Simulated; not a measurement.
# Timings for C5H6ClNO: r²SCAN, CCSD(T) and more

C5H6ClNO (SMILES COc1c[nH]c(Cl)c1) has 14 atoms, and is taken here as neutral and with spin multiplicity 1. A run at the CCSD(T)/def2-SVP level (146 basis functions) needed 76 s, on 2 threads of an Arm Neoverse V2. Every run below took under five minutes.

Neighbour distances include: C–Cl 1.73 Å, C–O 1.35 to 1.41 Å, C–N 1.36 to 1.39 Å, C–C 1.38 to 1.43 Å. Single points, run with an electronic-structure code. Each one ran with 2 threads of an Arm Neoverse V2.

| Method | Basis | Energy (hartree) | Correlation energy (hartree) | Wall time | Notes |
| --- | --- | --- | --- | --- | --- |
| MP2 | def2-TZVPP (343 functions) | −783.16968 | −1.43342 | 20 s | 12 frozen orbitals |
| CCSD(T) | def2-SVP (146 functions) | −782.45073 | −1.23811 | 76 s | 12 frozen orbitals |

No ratio is drawn from the two times, since the runs differ in settings.

Another geometry was used too. Neighbour distances include: C–Cl 1.71 Å, C–O 1.36 to 1.41 Å, C–N 1.35 to 1.37 Å, C–C 1.37 to 1.42 Å. Single point, computed with an electronic-structure code. Settings: def2-SVP (146 functions); no search from other starts. r²SCAN-D4 took 3.9 s on 2 threads of an Arm Neoverse V2. Result: energy −783.69601 hartree, HOMO–LUMO gap 5.16 eV.

The CCSD(T)/def2-SVP run was launched with `dft run input.yaml --threads 2 --pin off --max-ram 5220MiB --events-out events.jsonl --progress --plain --runs-dir runs`.

Each time is the wall time of a single run on a host shared with other jobs, which makes it rough. The program was a development build of December 2026, and later builds may differ in speed. Unless noted, its times include a search for a lower state from other starts. The results hold for the settings shown, and need not be converged.
